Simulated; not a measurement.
# Timings for BGeSiH6OF: PBE, CCSD(T) and more

BGeSiH6OF (SMILES O[B](F)[GeH2][SiH3]) has 11 atoms, and is taken here as neutral and with spin multiplicity 1. A run at the CCSD(T)/def2-TZVPP level (267 basis functions) needed 6.9 min, on 4 threads of an Intel Xeon at 2.5 GHz. Every run below took under ten minutes.

Neighbour distances include: Ge–Si 2.38 Å, B–Ge 2.08 Å, B–F 1.33 Å, B–O 1.35 Å. Single points, run with an electronic-structure code. Each run used 4 threads of an Intel Xeon at 2.5 GHz.

| Method | Basis | Energy (hartree) | Correlation energy (hartree) | HOMO–LUMO gap (eV) | Dipole (D) | Wall time | Notes |
| --- | --- | --- | --- | --- | --- | --- | --- |
| PBE-D4 | def2-TZVPP (267 functions) | −2569.54473 | – | 5.35 | 1.88 | 6.0 s | also forces |
| r²SCAN-D4 | def2-TZVPP (267 functions) | −2570.09941 | – | 5.87 | 1.93 | 11 s | also forces |
| B3LYP-D4 | def2-TZVPP (267 functions) | −2570.31951 | – | 6.99 | 1.99 | 12 s | also forces |
| PBE0-D4 | def2-TZVPP (267 functions) | −2569.63691 | – | 7.40 | – | 8.1 s |  |
| ωB97X-V | def2-TZVPP (267 functions) | −2569.92749 | – | 11.74 | – | 15 s |  |
| B2PLYP | def2-TZVPP (267 functions) | −2569.60851 | – | – | – | 12 s | 17 frozen orbitals |
| MP2 | def2-QZVPP (510 functions) | −2568.34782 | −1.29627 | – | – | 62 s | 17 frozen orbitals |
| CCSD(T) | def2-TZVPP (267 functions) | −2568.03786 | −1.04624 | – | – | 6.9 min | 17 frozen orbitals |

With matching settings and hardware, r²SCAN-D4/def2-TZVPP took about 1.7 times as long as PBE-D4/def2-TZVPP, and B3LYP-D4/def2-TZVPP about 2.0 times. No ratio to PBE-D4/def2-TZVPP is drawn for the other higher levels, since the runs differ in settings.

The CCSD(T)/def2-TZVPP run was launched with `dft run in.yaml --threads 4 --pin off --events-out ev --progress --plain --max-ram 10444MiB`.

Times are wall-clock times, each measured once on a shared host, where other jobs can slow it. The program was a development build of December 2026, and later builds may differ in speed. Unless noted, its times include a search for a lower state from other starts. The results hold for the settings shown, and need not be converged.
